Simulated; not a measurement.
# The cost of calculations on C3HFNa

C3HFNa (SMILES [F][Na]1[C]2[CH][C]21) has 6 atoms, and is taken here as neutral and with spin multiplicity 2. A run at the r²SCAN-D4/def2-SVP level (76 basis functions) finished in 3.6 s, on 2 threads of an Arm Neoverse V2.

Neighbour distances: Na–F 1.84 Å, Na–C 2.31 to 2.35 Å, C–C 1.34 to 1.43 Å, C–H 1.06 Å. Single points, computed with an electronic-structure code. Settings: unrestricted. Each one ran with 2 threads of an Arm Neoverse V2.
- r²SCAN-D4 (def2-SVP, 76 functions; no search from other starts): 3.6 s; energy −376.48717 hartree
- HF (STO-3G, 30 functions): 0.56 s; energy −370.43129 hartree

No cost ratio is given, since the runs differ in settings.

The r²SCAN-D4/def2-SVP run was launched with `dft run input.yaml --threads 2 --pin off --max-ram 4350MiB --events-out events.jsonl --progress --plain --runs-dir runs`.

Times are wall-clock times, each measured once on a shared host, where other jobs can slow it. The program was a development build of December 2026, and later builds may differ in speed. Unless noted, its times include a search for a lower state from other starts. The results hold for the settings shown, and need not be converged.
